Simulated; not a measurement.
# C6H9N at 3 levels of theory: results, times and hardware

C6H9N (SMILES C1=CCCCN=C1) has 16 atoms, and is taken here as neutral and with spin multiplicity 1. A run at the CCSD(T)/def2-SVP level (143 basis functions) took 47 s, on 2 threads of an Intel Xeon Platinum 8488C (Sapphire Rapids). Every run below took under a minute.

Neighbour distances: C–N 1.28 to 1.45 Å, C–C 1.35 to 1.54 Å, C–H 1.10 to 1.11 Å. Single points, computed with an electronic-structure code. Each one ran with 2 threads of an Intel Xeon Platinum 8488C (Sapphire Rapids).
- MP2 (def2-TZVPP, 343 functions; 7 frozen orbitals): 20 s; energy −288.14350 hartree, correlation energy −1.18459 hartree
- CCSD(T) (def2-SVP, 143 functions; 7 frozen orbitals): 47 s; energy −287.72095 hartree, correlation energy −1.07697 hartree

No cost ratio is given, since the runs differ in settings.

Another geometry was used too. Neighbour distances: C–N 1.26 to 1.43 Å, C–C 1.33 to 1.53 Å, C–H 1.08 to 1.10 Å. Single point, run with an electronic-structure code. Settings: def2-SVP (143 functions); no search from other starts. r²SCAN-D4 took 2.3 s on 2 threads of an Intel Xeon Platinum 8488C (Sapphire Rapids). Result: energy −288.38015 hartree.

The CCSD(T)/def2-SVP run was launched with `dft run input.yaml --threads 2 --pin off --max-ram 5220MiB --events-out events.jsonl --progress --plain --runs-dir runs`.

Times are wall-clock times, each measured once on a host shared with other jobs, which makes it rough. The program was a development build of December 2026, and later builds may differ in speed. Unless noted, its times include a search for a lower state from other starts. The results hold for the settings shown, and need not be converged.
